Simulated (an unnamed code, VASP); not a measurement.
The cost of calculations on HgTe

The system is a crystal of composition HgTe. A run at the G₀W₀@HSE06 level (6 atoms, 6×6×2 k mesh) needed 2.1 min in the unnamed code, on one NVIDIA H100 GPU and 2 threads of an AMD EPYC 7R13 (Zen 3).

Cell: 6 atoms, space group P3_121, edges of 4.655, 4.655 and 10.423 Å, angles of 90°, 90° and 120°, 32.61 Å³ per atom. Single points, run with the unnamed code. Settings: a 6×6×2 k mesh; no spin polarisation.

Method       Basis        Gap (eV)  Pressure (GPa)  Largest force (eV/Å)  Wall time  Hardware                                            Notes
PBE          PAW, 420 eV  0.64      1.1             0.140                 17 s       1 thread, AMD EPYC 7R43 (Zen 3)                     also forces and stress
r²SCAN       PAW, 500 eV  0.87      −0.1            0.038                 23 s       1 thread, virtual AMD Turin (Zen 5)                 also forces and stress
HSE06        PAW, 420 eV  1.16      −0.3            0.145                 89 s       1 × NVIDIA H100 + 2 threads, AMD EPYC 7R13 (Zen 3)  also forces, stress, bands on a path and fields on a grid
PBE0         PAW, 420 eV  1.74      −0.4            0.167                 85 s       1 × NVIDIA H100 + 2 threads, AMD EPYC 7R13 (Zen 3)  also forces, stress and bands on a path
G₀W₀@HSE06   PAW, 420 eV  1.36      –               –                     2.1 min    1 × NVIDIA H100 + 2 threads, AMD EPYC 7R13 (Zen 3)  444 empty bands; screening to 100 eV; contour deformation
G₀W₀@PBEsol  PAW, 420 eV  1.03      –               –                     2.6 min    1 × NVIDIA H100 + 2 threads, AMD EPYC 7R13 (Zen 3)  984 empty bands; screening to 170 eV; contour deformation

No ratio to PBE is drawn for the higher levels, since the runs differ in hardware and settings. From PBE to HSE06 the gap goes from 0.64 to 1.16 eV. The 1.36 eV of G₀W₀@HSE06 is a quasiparticle gap; its starting point has 1.16 eV.

The starting cell is the same as above. Relaxations of cell and atoms, run with VASP 6.6.1. Settings: plane waves to 600 eV with PAW (Hg, Te); a 6×6×4 k mesh; no spin polarisation.

Method  Relaxed volume (Å³/atom)  Gap (eV)  Hardware
PBE     33.67                     0.59      1 MPI rank, Intel Xeon Platinum 8488C (Sapphire Rapids)
r²SCAN  32.64                     0.85      1 MPI rank, AMD EPYC 9R45 (Zen 5)
r²SCAN  32.63                     0.86      1 × NVIDIA H100 + 1 MPI rank, AMD EPYC 7R13 (Zen 3)

The cell relaxes to 32.64 Å³ per atom with r²SCAN (CPU), against 33.67 with PBE.

Each step of the r²SCAN (VASP, GPU) run was launched with:
    mpirun -np 1 vasp_std > vasp.out

Times are wall-clock times, each measured once on a shared host, where other jobs can slow it. Other jobs may have used the GPU too. The times of the unnamed code are those of a development build of December 2026. Gaps are read on the k mesh, which can miss the band edges. The results hold for the settings shown, and need not be converged.
